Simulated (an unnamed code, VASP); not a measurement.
# NaGaSe2: results and run times by method

The system is a crystal of composition NaGaSe2.

Cell: 4 atoms, space group P3m1, edges of 4.197, 4.197 and 7.454 Å, angles of 90°, 90° and 120°, 28.43 Å³ per atom. Single points with forces, stress and bands on a path, computed with the unnamed code. Settings: a 12×12×4 k mesh; no spin polarisation. Each run used 4 threads of an Arm Neoverse N1.
- PBE (plane waves to 420 eV with PAW): 13 s; no gap, pressure 0.6 GPa, largest force 0.298 eV/Å
- r²SCAN (plane waves to 500 eV with PAW): 33 s; no gap, pressure −1.0 GPa, largest force 0.045 eV/Å

No cost ratio is given, since the runs differ in settings.

Another cell: 4 atoms, space group P3m1, edges of 4.092, 4.092 and 7.571 Å, angles of 90°, 90° and 120°, 27.44 Å³ per atom. Single point with forces, stress and fields on a grid, computed with VASP 6.6.1. Settings: plane waves to 400 eV with PAW (Ga_d, Na_pv, Se); a 6×6×2 k mesh; no spin polarisation. HSE06 result: gap 0.21 eV, pressure 0.0 GPa, largest force 0.041 eV/Å.

Each step of the HSE06 run was launched with `mpirun -np 1 vasp_std > vasp.out`.

Times are wall-clock times, each measured once on a host shared with other jobs, which makes it rough. The unnamed code was a development build of December 2026, and later builds may differ in speed. Gaps are read on the k mesh, which can miss the band edges. The results hold for the settings shown, and need not be converged.
